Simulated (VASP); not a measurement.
# How long does r²SCAN take for CuCl2?

The system is a crystal of composition CuCl2. A run at the r²SCAN+U level (3 atoms, 5×5×5 k mesh) finished in 1.7 min in VASP, with 1 MPI rank on an Intel Xeon. Every run below took under five minutes.

Cell: 3 atoms, space group Fm-3m, edges of 4.305 Å, angles of 60°, 18.80 Å³ per atom. Single points with populations, run with VASP 6.6.1. Settings: a 5×5×5 k mesh; spin-polarised.
- LDA (plane waves to 600 eV with PAW (Cl, Cu); total moment held; also fields on a grid): 46 s with 1 MPI rank on an Intel Xeon Platinum 8481C (Sapphire Rapids); pressure −3.8 GPa, net moment 1.00 μB
- r²SCAN+U (plane waves to 660 eV with PAW (Cl, Cu); U = 2 eV on Cu): 1.7 min with 1 MPI rank on an Intel Xeon; no gap, pressure 0.9 GPa, net moment 0.01 μB

No cost ratio is given, since the runs differ in hardware and settings. The time of r²SCAN+U includes a first step with PBE, which took 31 s.

Each step of the r²SCAN+U run was launched with `mpirun -np 1 vasp_std > vasp.out`.

Times are wall-clock times, each measured once on a shared host, where other jobs can slow it. The results hold for the settings shown, and need not be converged.
